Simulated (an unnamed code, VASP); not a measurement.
# Ga7AlN8: results and run times by method

The system is an interface cell of composition Ga7AlN8. A run at the HSE06 level (16 atoms, 4×4×1 k mesh) took 39 s in the unnamed code, on one NVIDIA H100 GPU and 2 threads of an AMD EPYC 7R13 (Zen 3).

Cell: 16 atoms, edges of 3.114, 3.114 and 20.845 Å, angles of 90°, 90° and 120°. Single points with forces, populations and analysis of states, computed with the unnamed code. Settings: a 4×4×1 k mesh; no spin polarisation. Hardware for each run: one NVIDIA H100 GPU and 2 threads of an AMD EPYC 7R13 (Zen 3).
- r²SCAN (plane waves to 500 eV with PAW): 8.9 s; gap 2.56 eV, largest force 0.081 eV/Å
- HSE06 (plane waves to 420 eV with PAW; also fields on a grid): 39 s; gap 3.45 eV, largest force 0.065 eV/Å

No cost ratio is given, since the runs differ in settings. A busy host probably lengthened the runs of r²SCAN and HSE06.

The cell is the same as above. Single points with forces and stress, run with VASP 6.6.1. Settings: no spin polarisation. Each run used 1 MPI rank on an Intel Xeon (Emerald Rapids).
- PBEsol (plane waves to 520 eV with PAW (Al, Ga_d, N); 6×6×1 mesh): gap 2.10 eV, largest force 0.015 eV/Å
- r²SCAN (plane waves to 580 eV with PAW (Al, Ga_d, N); 4×4×1 mesh; also fields on a grid): gap 2.55 eV, largest force 0.170 eV/Å

The HSE06 run was launched with `dft run in.yaml --threads 2 --pin off --max-ram 20900MiB --runs-dir r --events-out ev --progress --plain --backend cuda --devices 0, --max-vram 18GiB`.

Times are wall-clock times, each measured once on a shared host, where other jobs can slow it. Other jobs may have used the GPU too. The times of the unnamed code are those of a development build of December 2026. Gaps lie between the cell's highest filled and lowest empty level on the k mesh. Results belong to these settings; their convergence is not shown here.
